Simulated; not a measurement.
# How long does CCSD(T) take for C2H6Zn?

C2H6Zn has 9 atoms, and is taken here with a charge of +1 and with spin multiplicity 2. A run at the CCSD(T)/def2-TZVPP level (210 basis functions) took 3.7 min, on 4 threads of an Arm Neoverse V2. Every run below took under five minutes.

Neighbour distances: Zn–C 1.95 Å, C–C 1.53 Å, Zn–H 1.55 Å, C–H 1.09 to 1.10 Å. Single points, computed with an electronic-structure code. Settings: unrestricted. Hardware for each run: 4 threads of an Arm Neoverse V2.

| Method | Basis | Energy (hartree) | Correlation energy (hartree) | Wall time | Notes |
| --- | --- | --- | --- | --- | --- |
| PBE-D4 | def2-TZVPP (210 functions) | −1858.50885 | – | 3.5 s |  |
| r²SCAN-D4 | def2-TZVPP (210 functions) | −1858.82374 | – | 6.0 s |  |
| B3LYP-D4 | def2-TZVPP (210 functions) | −1858.95232 | – | 4.5 s |  |
| PBE0-D4 | def2-TZVPP (210 functions) | −1858.53798 | – | 4.1 s |  |
| ωB97M-V | def2-TZVPP (210 functions) | −1858.72476 | – | 13 s |  |
| B2PLYP | def2-TZVPP (210 functions) | −1858.52111 | – | 8.5 s | 11 frozen orbitals |
| MP2 | def2-QZVPP (394 functions) | −1857.65642 | −0.88596 | 28 s | 11 frozen orbitals |
| CCSD(T) | def2-TZVPP (210 functions) | −1857.57544 | −0.85078 | 3.7 min | 11 frozen orbitals |

No ratio to PBE-D4/def2-TZVPP is drawn for the higher levels, because of different settings or searches for a lower state.

The CCSD(T)/def2-TZVPP run was launched with `dft run in.yaml --threads 4 --pin off --events-out ev --progress --plain --max-ram 10444MiB`.

Times are wall-clock times, each measured once on a shared host, where other jobs can slow it. The program was a development build of December 2026, and later builds may differ in speed. Unless noted, its times include a search for a lower state from other starts. Results belong to these settings; their convergence is not shown here.
